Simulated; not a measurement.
# AlB9: results and run times by method

AlB9 has 10 atoms, and is taken here as neutral and with spin multiplicity 1. A run at the CCSD(T)/def2-SVP level (144 basis functions) needed 15 s, on 4 threads of an Arm Neoverse V2, building on an earlier run. Every run below took under a minute.

Neighbour distances: Al–B 2.43 Å, B–B 1.52 to 2.01 Å. Single points, run with an electronic-structure code. Settings: no search from other starts; started from an earlier run. Hardware for each run: 4 threads of an Arm Neoverse V2.

| Method | Basis | Energy (hartree) | Correlation energy (hartree) | HOMO–LUMO gap (eV) | Dipole (D) | Wall time | Notes |
| --- | --- | --- | --- | --- | --- | --- | --- |
| PBE-D4 | def2-TZVP (316 functions) | −465.46661 | – | 2.98 | – | 3.7 s |  |
| r²SCAN-D4 | def2-TZVP (316 functions) | −465.75621 | – | 3.14 | 0.34 | 10 s | also forces |
| BHLYP-D4 | def2-TZVP (316 functions) | −465.79548 | – | 6.08 | – | 6.5 s |  |
| PBE0-D4 | def2-TZVP (316 functions) | −465.51204 | – | 4.47 | – | 7.5 s |  |
| ωB97M-V | def2-TZVP (316 functions) | −465.81671 | – | 8.17 | – | 18 s |  |
| MP2 | def2-TZVP (316 functions) | −464.78254 | −0.96582 | – | – | 7.5 s | 14 frozen orbitals |
| RPA@PBE | def2-TZVP (316 functions) | −465.27119 | −1.52484 | – | – | 11 s | 14 frozen orbitals |
| CCSD(T) | def2-SVP (144 functions) | −464.38546 | −0.89812 | – | – | 15 s | 14 frozen orbitals |

No ratio to PBE-D4/def2-TZVP is drawn for the higher levels, because of different settings or a start from an earlier run.

The CCSD(T)/def2-SVP run was launched with `dft run in.yaml --threads 4 --pin off --events-out ev --progress --plain --max-ram 4787MiB`.

Each time is the wall time of a single run on a host shared with other jobs, which makes it rough. The program was a development build of December 2026, and later builds may differ in speed. Results belong to these settings; their convergence is not shown here.
